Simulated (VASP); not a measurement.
# The cost of calculations on Te

The system is a crystal of composition Te. A run at the r²SCAN level (4 atoms, 6×6×2 k mesh) took 2.9 min in VASP, with 1 MPI rank on an AMD EPYC 9R45 (Zen 5). Every run below took under five minutes.

Cell: 4 atoms, space group Cmce, edges of 4.075, 4.075 and 9.165 Å, angles of 90°, 90° and 66.9°, 35.00 Å³ per atom. Single points with forces and stress, run with VASP 6.6.1. Settings: plane waves to 520 eV with PAW (Te); a 6×6×2 k mesh; no spin polarisation.
- PBE: 48 s with 1 MPI rank on an Intel Xeon Platinum 8259CL (Cascade Lake); no gap, pressure 3.8 GPa, largest force 1.991 eV/Å
- PBEsol: 33 s with 1 MPI rank on an Intel Xeon 6975P-C (Granite Rapids); no gap, pressure 1.6 GPa, largest force 1.900 eV/Å
- r²SCAN (also fields on a grid): 2.9 min with 1 MPI rank on an AMD EPYC 9R45 (Zen 5); no gap, pressure 3.4 GPa, largest force 1.688 eV/Å

No ratio to PBE is drawn for r²SCAN, since the runs differ in hardware and settings. The forces show that the atoms are well away from equilibrium. The time of r²SCAN includes a first step with PBE, which took 27 s.

Each step of the r²SCAN run was launched with `mpirun -np 1 vasp_std > vasp.out`.

Each time is the wall time of a single run on a shared host, where other jobs can slow it. The results hold for the settings shown, and need not be converged.
